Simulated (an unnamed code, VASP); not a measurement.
# Timings for Al31SnAs32: HSE06

The system is a supercell of composition Al31SnAs32 with a charge of −1 per cell. A run at the HSE06 level (64 atoms, 1×1×1 shifted k mesh) needed 38 s in the unnamed code, on one NVIDIA GB300 GPU and 8 threads of an Arm Neoverse V2.

Cell: 64 atoms, edges of 11.348 Å, angles of 90°, 22.83 Å³ per atom. Single point with forces, populations and analysis of states, computed with the unnamed code. Settings: plane waves to 420 eV with PAW; a 1×1×1 shifted k mesh; no spin polarisation; symmetry off. HSE06 took 38 s on one NVIDIA GB300 GPU and 8 threads of an Arm Neoverse V2. Result: gap 1.18 eV, largest force 0.117 eV/Å.

The cell is the same as above. Single point with forces and stress, run with VASP 6.6.1. Settings: plane waves to 400 eV with PAW (Al, As, Sn_d); a 1×1×1 shifted k mesh; no spin polarisation; symmetry off. PBEsol result: largest force 0.225 eV/Å.

The HSE06 run was launched with `dft run in.yaml --threads 8 --pin off --max-ram 118750MiB --runs-dir r --events-out ev --progress --plain --backend cuda --devices 0,`.

Each time is the wall time of a single run on a host shared with other jobs, which makes it rough. Other jobs may have used the GPU too. The times of the unnamed code are those of a development build of December 2026. Gaps lie between the cell's highest filled and lowest empty level on the k mesh. Results belong to these settings; their convergence is not shown here.
